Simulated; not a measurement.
# C2HNO2: results and run times by method

C2HNO2 has 6 atoms, and is taken here with a charge of +1 and with spin multiplicity 2. A run at the CCSD(T)/def2-TZVPP level (169 basis functions) finished in 3.6 min, on 2 threads of an Arm Neoverse V1. Every run below took under five minutes.

Neighbour distances: C–O 1.18 to 1.40 Å, C–N 1.15 Å, C–H 1.09 Å. Single points, computed with an electronic-structure code. Settings: unrestricted. Each run used 2 threads of an Arm Neoverse V1.

| Method | Basis | Energy (hartree) | Correlation energy (hartree) | Wall time | Notes |
| --- | --- | --- | --- | --- | --- |
| PBE-D4 | def2-TZVPP (169 functions) | −281.35253 | – | 14 s |  |
| r²SCAN-D4 | def2-TZVPP (169 functions) | −281.50184 | – | 28 s |  |
| B3LYP-D4 | def2-TZVPP (169 functions) | −281.64384 | – | 13 s |  |
| PBE0-D4 | def2-TZVPP (169 functions) | −281.32629 | – | 16 s |  |
| ωB97M-V | def2-TZVPP (169 functions) | −281.56176 | – | 39 s |  |
| B2PLYP | def2-TZVPP (169 functions) | −281.44071 | – | 13 s | 5 frozen orbitals |
| MP2 | def2-QZVPP (315 functions) | −281.12403 | −0.94977 | 1.7 min | 5 frozen orbitals |
| CCSD(T) | def2-TZVPP (169 functions) | −281.10963 | −0.94744 | 3.6 min | 5 frozen orbitals |

No ratio to PBE-D4/def2-TZVPP is drawn for the higher levels, because of different settings or searches for a lower state.

The CCSD(T)/def2-TZVPP run was launched with `dft run in.yaml --threads 2 --pin off --events-out ev --progress --plain --max-ram 4352MiB`.

Each time is the wall time of a single run on a host shared with other jobs, which makes it rough. The times of the program are those of a development build of December 2026. Unless noted, its times include a search for a lower state from other starts. Results belong to these settings; their convergence is not shown here.
